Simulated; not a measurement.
# CH4FSiSn: results and run times by method

CH4FSiSn (SMILES [CH3][SnH]=[Si]F) has 8 atoms, and is taken here as neutral and with spin multiplicity 2. A run at the r²SCAN-D4/def2-SVP level (92 basis functions) needed 1.9 s, on 2 threads of an Intel Xeon 6975P-C (Granite Rapids). Every run below took under ten seconds.

Neighbour distances include: Sn–Si 2.60 Å, Sn–C 2.26 Å, Si–F 1.63 Å, Sn–H 1.81 Å. Single points, run with an electronic-structure code. Settings: unrestricted. Each run used 2 threads of an Intel Xeon 6975P-C (Granite Rapids).

| Method | Basis | Energy (hartree) | Wall time | Notes |
| --- | --- | --- | --- | --- |
| r²SCAN-D4 | def2-SVP (92 functions) | −643.89953 | 1.9 s | no search from other starts; core potential |
| HF | STO-3G (50 functions) | −6386.60681 | 1.6 s |  |

No ratio is drawn from the two times, since the runs differ in settings.

The r²SCAN-D4/def2-SVP run was launched with `dft run input.yaml --threads 2 --pin off --max-ram 4350MiB --events-out events.jsonl --progress --plain --runs-dir runs`.

Times are wall-clock times, each measured once on a host shared with other jobs, which makes it rough. The program was a development build of December 2026, and later builds may differ in speed. Unless noted, its times include a search for a lower state from other starts. Results belong to these settings; their convergence is not shown here.
